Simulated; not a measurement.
# Timings for Sr2SnTe3: PBE and r²SCAN

The system is a crystal of composition Sr2SnTe3. A run at the r²SCAN level (6 atoms, 8×8×8 k mesh) took 44 s, on 2 threads of an Arm Neoverse V2.

Cell: 6 atoms, space group I4/mmm, edges of 10.486 Å, angles of 154.3°, 154.3° and 36.7°, 36.13 Å³ per atom. Single points with forces, stress and bands on a path, run with an electronic-structure code. Settings: an 8×8×8 k mesh; no spin polarisation. Hardware for each run: 2 threads of an Arm Neoverse V2.

| Method | Basis | Gap (eV) | Pressure (GPa) | Largest force (eV/Å) | Wall time |
| --- | --- | --- | --- | --- | --- |
| PBE | PAW, 420 eV | 0.86 | 0.3 | 0.013 | 19 s |
| r²SCAN | PAW, 500 eV | 1.00 | 0.0 | 0.000 | 44 s |

No ratio is drawn from the two times, since the runs differ in settings.

The r²SCAN run was launched with `dft run input.yaml --threads 2 --pin off --max-ram 3686MiB --backend cpu --events-out ev --progress --plain --runs-dir out`.

Each time is the wall time of a single run on a shared host, where other jobs can slow it. The times of the program are those of a development build of December 2026. Gaps are read on the k mesh, which can miss the band edges. Results belong to these settings; their convergence is not shown here.
